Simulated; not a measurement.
The cost of calculations on GaPNH4F

GaPNH4F (SMILES [F][GaH][NH]P) has 8 atoms, and is taken here as neutral and with spin multiplicity 1. A run at the CCSD(T)/def2-SVP level (98 basis functions) needed 5.4 s, on 2 threads of an Arm Neoverse V2. Every run below took under ten seconds.

Neighbour distances include: Ga–F 1.76 Å, Ga–N 1.82 Å, P–N 1.72 Å, Ga–H 1.54 Å. Single points, computed with an electronic-structure code. Hardware for each run: 2 threads of an Arm Neoverse V2.

Method   Basis                       Energy (hartree)  Correlation energy (hartree)  HOMO–LUMO gap (eV)  Dipole (D)  Wall time  Notes
PBE0     def2-TZVPD (210 functions)  −2422.80209       –                             6.66                1.46        6.0 s      also forces
MP2      def2-TZVPP (208 functions)  −2421.19281       −0.84392                      –                   –           3.3 s      16 frozen orbitals
CCSD(T)  def2-SVP (98 functions)     −2420.51281       −0.72994                      –                   –           5.4 s      16 frozen orbitals

No ratio to PBE0/def2-TZVPD is drawn for MP2/def2-TZVPP or CCSD(T)/def2-SVP, since the runs differ in settings.

Another geometry was used too. Neighbour distances include: Ga–F 1.74 Å, Ga–N 1.84 Å, P–N 1.71 Å, Ga–H 1.51 Å. Single point, run with an electronic-structure code. Settings: def2-SVP (98 functions); no search from other starts. r²SCAN-D4 took 1.5 s on 2 threads of an Arm Neoverse V2. Result: energy −2422.67331 hartree.

The CCSD(T)/def2-SVP run was launched with:
    dft run input.yaml --threads 2 --pin off --max-ram 4350MiB --events-out events.jsonl --progress --plain --runs-dir runs

Each time is the wall time of a single run on a shared host, where other jobs can slow it. The times of the program are those of a development build of December 2026. Unless noted, its times include a search for a lower state from other starts. Results belong to these settings; their convergence is not shown here.
